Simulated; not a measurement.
# The cost of calculations on C9H17N2NbO

C9H17N2NbO has 30 atoms, and is taken here with a charge of +1 and with spin multiplicity 2. A run at the PBE0-D4/def2-SVP level (284 basis functions) took 49 s, on 4 threads of an Arm Neoverse V2. Every run below took under a minute.

Neighbour distances include: Nb–O 1.72 Å, Nb–N 2.01 Å, Nb–C 2.50 to 2.60 Å, C–N 1.44 to 1.45 Å. Single points, run with an electronic-structure code. Settings: def2-SVP (284 functions); unrestricted; no search from other starts; core potential. Each run used 4 threads of an Arm Neoverse V2.
- PBE-D4 (started from an earlier run): 15 s; energy −593.75374 hartree
- PBE0-D4: 49 s; energy −593.74976 hartree

No cost ratio is given, since the runs differ in settings.

The PBE0-D4 run was launched with `dft run in.yaml --threads 4 --pin off --events-out ev --progress --plain --max-ram 6963MiB`.

Times are wall-clock times, each measured once on a shared host, where other jobs can slow it. The times of the program are those of a development build of December 2026. The results hold for the settings shown, and need not be converged.
